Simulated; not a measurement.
# What PBE and r²SCAN cost for Eu2GaAl3

The system is a periodic cell of composition Eu2GaAl3. A run at the r²SCAN level (24 atoms, 3×3×3 k mesh) finished in 38 s, on 8 threads of an Intel Xeon Platinum 8488C (Sapphire Rapids). Every run below took under a minute.

Cell: 24 atoms, space group R-3m, edges of 8.009 Å, angles of 89.5°, 21.40 Å³ per atom. Single point with forces, stress, populations and fields on a grid, computed with an electronic-structure code. Settings: plane waves to 500 eV with PAW; a 3×3×3 k mesh; spin-polarised. r²SCAN took 38 s on 8 threads of an Intel Xeon Platinum 8488C (Sapphire Rapids). Result: no gap, pressure 0.0 GPa, net moment 57.87 μB.

Another cell: 24 atoms, space group R-3m, edges of 8.033 Å, angles of 89.5°, 21.59 Å³ per atom. Single point with forces, stress, populations and fields on a grid, run with an electronic-structure code. Settings: plane waves to 420 eV with PAW; a 3×3×3 k mesh; spin-polarised. PBE took 7.6 s on 8 threads of an AMD EPYC 9R45 (Zen 5). Result: no gap, pressure 0.0 GPa, largest force 0.018 eV/Å, net moment 55.56 μB.

The r²SCAN run was launched with `dft run input.yaml --threads 8 --pin off --max-ram 14336MiB --backend cpu --events-out ev --progress --plain --runs-dir out`.

Each time is the wall time of a single run on a host shared with other jobs, which makes it rough. The program was a development build of December 2026, and later builds may differ in speed. Some runs may not have reached the lowest state. Results belong to these settings; their convergence is not shown here.
